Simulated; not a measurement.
# The cost of calculations on OsNHO3

OsNHO3 has 6 atoms, and is taken here as neutral and with spin multiplicity 1. A run at the CCSD(T)/def2-TZVPP level (194 basis functions) needed 2.3 min, on 4 threads of an Arm Neoverse V1, building on an earlier run. Every run below took under five minutes.

Neighbour distances: Os–O 1.70 Å, Os–N 1.71 Å, N–H 1.01 Å. Single points, computed with an electronic-structure code. Settings: no search from other starts; core potential; started from an earlier run. Each run used 4 threads of an Arm Neoverse V1.

| Method | Basis | Energy (hartree) | Correlation energy (hartree) | HOMO–LUMO gap (eV) | Wall time | Notes |
| --- | --- | --- | --- | --- | --- | --- |
| BLYP-D4 | def2-TZVP (170 functions) | −371.86417 | – | 3.74 | 1.6 s |  |
| PBE-D4 | def2-TZVP (170 functions) | −371.66595 | – | 3.78 | 1.3 s |  |
| r²SCAN-D4 | def2-TZVP (170 functions) | −371.79001 | – | 4.04 | 2.8 s |  |
| BHLYP-D4 | def2-TZVP (170 functions) | −371.47139 | – | 7.81 | 1.9 s |  |
| CAM-B3LYP-D4 | def2-TZVP (170 functions) | −371.67188 | – | 8.14 | 2.1 s |  |
| r²SCANh-D4 | def2-TZVP (170 functions) | −371.71754 | – | 4.80 | 3.2 s |  |
| B2PLYP | def2-TZVP (170 functions) | −371.53736 | – | – | 3.4 s | 4 frozen orbitals |
| MP2 | def2-TZVP (170 functions) | −371.03382 | −1.62162 | – | 2.6 s | 4 frozen orbitals |
| RPA@PBE | def2-TZVP (170 functions) | −371.43188 | −2.10768 | – | 3.6 s | 4 frozen orbitals |
| CCSD(T) | def2-TZVPP (194 functions) | −371.07801 | −1.65118 | – | 2.3 min | 4 frozen orbitals |

No ratio to PBE-D4/def2-TZVP is drawn for the higher levels, because of different settings or a start from an earlier run.

The CCSD(T)/def2-TZVPP run was launched with `dft run in.yaml --threads 4 --pin off --events-out ev --progress --plain --max-ram 3916MiB`.

Each time is the wall time of a single run on a shared host, where other jobs can slow it. The times of the program are those of a development build of December 2026. The results hold for the settings shown, and need not be converged.
